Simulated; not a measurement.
# How long does CCSD(T) take for C5H6FPSi?

C5H6FPSi (SMILES Fc1ccpc([SiH3])c1) has 14 atoms, and is taken here as neutral and with spin multiplicity 1. A run at the CCSD(T)/def2-SVP level (150 basis functions) finished in 93 s, on 2 threads of an Intel Xeon at 2.5 GHz (Skylake/Cascade Lake). Every run below took under five minutes.

Neighbour distances include: C–P 1.75 to 1.76 Å, Si–C 1.90 Å, C–F 1.34 Å, C–C 1.39 to 1.40 Å. Single points, computed with an electronic-structure code. Hardware for each run: 2 threads of an Intel Xeon at 2.5 GHz (Skylake/Cascade Lake).

| Method | Basis | Energy (hartree) | Correlation energy (hartree) | Wall time | Notes |
| --- | --- | --- | --- | --- | --- |
| MP2 | def2-TZVPP (354 functions) | −923.35242 | −1.30203 | 57 s | 16 frozen orbitals |
| CCSD(T) | def2-SVP (150 functions) | −922.63914 | −1.14439 | 93 s | 16 frozen orbitals |

No cost ratio is given, since the runs differ in settings.

Another geometry was used too. Neighbour distances include: C–P 1.73 to 1.75 Å, Si–C 1.90 Å, C–F 1.35 Å, C–C 1.38 Å. Single point, run with an electronic-structure code. Settings: def2-SVP (150 functions); no search from other starts. r²SCAN-D4 took 6.6 s on 2 threads of an Intel Xeon at 2.5 GHz (Skylake/Cascade Lake). Result: energy −924.18855 hartree, HOMO–LUMO gap 4.01 eV.

The CCSD(T)/def2-SVP run was launched with `dft run input.yaml --threads 2 --pin off --max-ram 5220MiB --events-out events.jsonl --progress --plain --runs-dir runs`.

Times are wall-clock times, each measured once on a shared host, where other jobs can slow it. The program was a development build of December 2026, and later builds may differ in speed. Unless noted, its times include a search for a lower state from other starts. The results hold for the settings shown, and need not be converged.
